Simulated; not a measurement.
# What PBE and CCSD(T) cost for C7H14

C7H14 has 21 atoms, and is taken here with a charge of +1 and with spin multiplicity 2. A run at the CCSD(T)/def2-TZVPP level (413 basis functions) needed 5.8 min, on one NVIDIA H100 GPU and 2 threads of an AMD EPYC 7R13 (Zen 3).

Neighbour distances: C–C 1.33 to 1.53 Å, C–H 1.09 to 1.10 Å. Single points, run with an electronic-structure code. Settings: unrestricted. Each one ran with one NVIDIA H100 GPU and 2 threads of an AMD EPYC 7R13 (Zen 3).

| Method | Basis | Energy (hartree) | Correlation energy (hartree) | Wall time | Notes |
| --- | --- | --- | --- | --- | --- |
| PBE-D4 | def2-TZVPP (413 functions) | −274.56127 | – | 15 s |  |
| r²SCAN-D4 | def2-TZVPP (413 functions) | −274.76985 | – | 13 s |  |
| B3LYP-D4 | def2-TZVPP (413 functions) | −274.97562 | – | 19 s |  |
| PBE0-D4 | def2-TZVPP (413 functions) | −274.60525 | – | 7.5 s |  |
| ωB97M-V | def2-TZVPP (413 functions) | −274.77248 | – | 17 s |  |
| B2PLYP | def2-TZVPP (413 functions) | −274.66389 | – | 14 s | 7 frozen orbitals |
| MP2 | def2-QZVPP (819 functions) | −274.26403 | −1.21751 | 24 s | 7 frozen orbitals |
| CCSD(T) | def2-TZVPP (413 functions) | −274.31075 | −1.27719 | 5.8 min | 7 frozen orbitals |

No ratio to PBE-D4/def2-TZVPP is drawn for the higher levels, because of different settings or searches for a lower state. A busy host probably lengthened several of these runs.

The CCSD(T)/def2-TZVPP run was launched with `dft run in.yaml --threads 2 --pin off --events-out ev --progress --plain --max-ram 32768MiB --backend cuda --devices 0, --max-vram 18GiB`.

Times are wall-clock times, each measured once on a shared host, where other jobs can slow it. Other jobs may have used the GPU too. The times of the program are those of a development build of December 2026. Unless noted, its times include a search for a lower state from other starts. The results hold for the settings shown, and need not be converged.
